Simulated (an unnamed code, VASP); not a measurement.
How long does HSE06 take for WB31As32?

The system is a supercell of composition WB31As32 with a charge of +1 per cell. A run at the HSE06 level (64 atoms, 1×1×1 shifted k mesh) finished in 32 s in the unnamed code, on one NVIDIA GB200 GPU and 8 threads of an Arm Neoverse V2.

Cell: 64 atoms, edges of 9.536 Å, angles of 90°, 13.55 Å³ per atom. Single point with forces, populations and analysis of states, run with the unnamed code. Settings: plane waves to 420 eV with PAW; a 1×1×1 shifted k mesh; spin-polarised; symmetry off. HSE06 took 32 s on one NVIDIA GB200 GPU and 8 threads of an Arm Neoverse V2. Result: largest force 0.250 eV/Å.

At one k point in this cell, the results of HSE06 may be off.

Cell: 64 atoms, edges of 9.536 Å, angles of 90°, 13.55 Å³ per atom. Its atoms' positions may differ from those above. Single point with forces, stress and fields on a grid, computed with VASP 6.6.1. Settings: plane waves to 420 eV with PAW (As, B, W_sv); a 1×1×1 shifted k mesh; no spin polarisation; symmetry off; PBEsol. Result: no gap, largest force 0.380 eV/Å.

A busy host probably lengthened the run of PBEsol.

The HSE06 run was launched with:
    dft run in.yaml --threads 8 --pin off --max-ram 118750MiB --runs-dir r --events-out ev --progress --plain --backend cuda --devices 0, --max-vram 170GiB

Times are wall-clock times, each measured once on a shared host, where other jobs can slow it. Other jobs may have used the GPU too. The times of the unnamed code are those of a development build of December 2026. With spin, its times can include a search for a lower state. The 1×1×1 mesh is coarse, and a denser one would cost more. Results belong to these settings; their convergence is not shown here.
